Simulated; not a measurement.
# The cost of calculations on TiIn16O24

The system is a supercell of composition TiIn16O24. A run at the HSE06 level (41 atoms, 1×1×1 shifted k mesh) finished in 37 s, on 8 threads of an Intel Xeon 6975P-C (Granite Rapids), building on an earlier run. Every run below took under a minute.

Cell: 41 atoms, edges of 8.910 Å, angles of 109.5°, 13.28 Å³ per atom. Single points with forces, run with an electronic-structure code. Settings: a 1×1×1 shifted k mesh; no spin polarisation. Each one ran with 8 threads of an Intel Xeon 6975P-C (Granite Rapids).

| Method | Basis | Gap (eV) | Largest force (eV/Å) | Wall time | Notes |
| --- | --- | --- | --- | --- | --- |
| PBE | PAW (an earlier set), 550 eV | 0.73 | 0.012 | 3.5 s |  |
| r²SCAN | PAW (an earlier set), 500 eV | 0.95 | 0.300 | 5.0 s |  |
| HSE06 | PAW (an earlier set), 420 eV | 1.54 | 0.535 | 37 s | started from an earlier run; also populations and analysis of states |

No ratio to PBE is drawn for r²SCAN or HSE06, since the runs differ in settings. At one k point in this cell, the results of HSE06 may be off.

The HSE06 run was launched with `dft run input.yaml --threads 8 --pin off --max-ram 18841MiB --backend cpu --events-out ev --progress --plain --runs-dir out`.

Times are wall-clock times, each measured once on a shared host, where other jobs can slow it. The times of the program are those of a development build of December 2026. Gaps lie between the cell's highest filled and lowest empty level on the k mesh. The 1×1×1 mesh is coarse, and a denser one would cost more. The results hold for the settings shown, and need not be converged.
